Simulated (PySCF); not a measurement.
# C3H13B2P at 3 levels of theory: results, times and hardware

C3H13B2P (SMILES [BH3-][PH2+]B(C)CC) has 19 atoms, and is taken here as neutral and with spin multiplicity 1. An NMR calculation at the PBE0/pcSseg-1 level (174 basis functions) needed 22 s in PySCF, on 1 thread of an Arm Neoverse V2. Every run below took under a minute.

Neighbour distances include: B–P 1.88 to 1.93 Å, C–C 1.53 Å, B–C 1.57 to 1.58 Å, P–H 1.39 Å. NMR calculations, computed with PySCF 2.14.0 (with in-house routines). Settings: density fitting.
- BLYP (pcSseg-1, 174 functions; continuum solvent, water): 32 s on 1 thread of an Arm Neoverse N1; mean C shielding 158.2 ppm, mean H shielding 30.15 ppm, HOMO–LUMO gap 4.57 eV
- LC-ωPBE (cc-pVDZ, 153 functions): 50 s on 1 thread of an Arm Neoverse N1; mean C shielding 185.6 ppm, mean H shielding 30.22 ppm, HOMO–LUMO gap 11.19 eV
- PBE0 (pcSseg-1, 174 functions; also field gradients): 22 s on 1 thread of an Arm Neoverse V2; mean C shielding 168.4 ppm, mean H shielding 30.07 ppm, HOMO–LUMO gap 6.19 eV

No ratio to BLYP/pcSseg-1 is drawn for LC-ωPBE/cc-pVDZ or PBE0/pcSseg-1, since the runs differ in hardware or settings.

Times are wall-clock times, each measured once on a host shared with other jobs, which makes it rough. The results hold for the settings shown, and need not be converged.
